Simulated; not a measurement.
# The cost of calculations on Ge3O3

Ge3O3 has 6 atoms, and is taken here with a charge of −1 and with spin multiplicity 2. A run at the RPA@PBE/def2-TZVPD level (282 basis functions) needed 19 s, on 4 threads of an Arm Neoverse V1, building on an earlier run.

Neighbour distances: Ge–Ge 2.79 to 2.88 Å, Ge–O 1.82 to 2.12 Å. Single points, computed with an electronic-structure code. Settings: def2-TZVPD (282 functions); unrestricted; no search from other starts; started from an earlier run. Each run used 4 threads of an Arm Neoverse V1.

| Method | Energy (hartree) | Correlation energy (hartree) | Wall time | Notes |
| --- | --- | --- | --- | --- |
| PBE-D4 | −6455.85123 | – | 12 s | also forces |
| r²SCAN-D4 | −6456.87002 | – | 25 s |  |
| PBE0-D4 | −6455.97634 | – | 23 s |  |
| r²SCAN0-D4 | −6456.76036 | – | 33 s |  |
| B2PLYP | −6455.76635 | – | 29 s | 30 frozen orbitals |
| MP2 | −6452.38629 | −1.43171 | 22 s | 30 frozen orbitals |
| RPA@PBE | −6452.94267 | −2.12676 | 19 s | 30 frozen orbitals |

No ratio to PBE-D4 is drawn for the higher levels, since the runs differ in settings. The highest filled level lies above zero in at least one run, where the extra charge is then held only by the finite basis.

The RPA@PBE run was launched with `dft run in.yaml --threads 4 --pin off --events-out ev --progress --plain --max-ram 4787MiB`.

Times are wall-clock times, each measured once on a host shared with other jobs, which makes it rough. The times of the program are those of a development build of December 2026. The results hold for the settings shown, and need not be converged.
